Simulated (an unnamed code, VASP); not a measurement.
# What r²SCAN cost for CClF3

The system is a crystal of composition CClF3. A relaxation of cell and atoms at the r²SCAN+rVV10 level (10 atoms, 4×4×4 k mesh) took 4.1 min in the unnamed code, on 4 threads of an Arm Neoverse V2.

Starting cell: 10 atoms, space group R-3, edges of 7.566 Å, angles of 54.4°, 26.64 Å³ per atom. Relaxation of cell and atoms, run with the unnamed code. Settings: plane waves to 500 eV with PAW; a 4×4×4 k mesh; no spin polarisation. r²SCAN+rVV10 took 4.1 min on 4 threads of an Arm Neoverse V2. Result: relaxed volume 15.59 Å³/atom, gap 6.88 eV.

The cell is the same as at the start above. Single point with forces, stress and fields on a grid, computed with VASP 6.6.1. Settings: plane waves to 600 eV with PAW (C, Cl, F); a 4×4×4 k mesh; no spin polarisation; PBEsol. Result: gap 6.61 eV, pressure 0.5 GPa, largest force 0.635 eV/Å.

The forces show that the atoms are well away from equilibrium.

The r²SCAN+rVV10 run was launched with `dft run input.yaml --threads 4 --pin off --max-ram 4608MiB --backend cpu --events-out ev --progress --plain --runs-dir out`.

Times are wall-clock times, each measured once on a shared host, where other jobs can slow it. The times of the unnamed code are those of a development build of December 2026. Gaps are read on the k mesh, which can miss the band edges. The results hold for the settings shown, and need not be converged.
